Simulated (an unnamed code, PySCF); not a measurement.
C5H9Br at 3 levels of theory: results, times and hardware

C5H9Br (SMILES CC=CC(C)Br) has 15 atoms, and is taken here as neutral and with spin multiplicity 1. A TDDFT calculation at the PBE0/def2-SVPD level (213 basis functions) needed 38 s in PySCF, on 1 thread of an Arm Neoverse V1.

Neighbour distances: C–Br 2.00 Å, C–C 1.32 to 1.52 Å, C–H 1.08 to 1.09 Å. TDDFT calculations with polarisability and fields on a grid, run with PySCF 2.14.0 (with in-house routines). Settings: density fitting. Each one ran with 1 thread of an Arm Neoverse V1.

Method  Basis                      Lowest singlet excitation (eV)  HOMO–LUMO gap (eV)  Wall time  Notes
PW91    pcSseg-0 (88 functions)    4.98                            4.55                17 s       6 singlets
PBE0    def2-SVPD (213 functions)  5.45                            6.54                38 s       6 singlets and 2 triplets

No ratio is drawn from the two times, since the runs differ in settings.

Another geometry was used too. Neighbour distances: C–Br 2.01 Å, C–C 1.32 to 1.51 Å, C–H 1.08 to 1.09 Å. Single point, run with the unnamed code. Settings: def2-SVP (147 functions); no search from other starts. r²SCAN-D4 result: energy −2769.50560 hartree.

The r²SCAN-D4/def2-SVP run was launched with:
    dft run input.yaml --threads 4 --pin off --max-ram 7830MiB --events-out events.jsonl --progress --plain --runs-dir runs

Each time is the wall time of a single run on a shared host, where other jobs can slow it. The unnamed code was a development build of December 2026. The results hold for the settings shown, and need not be converged.
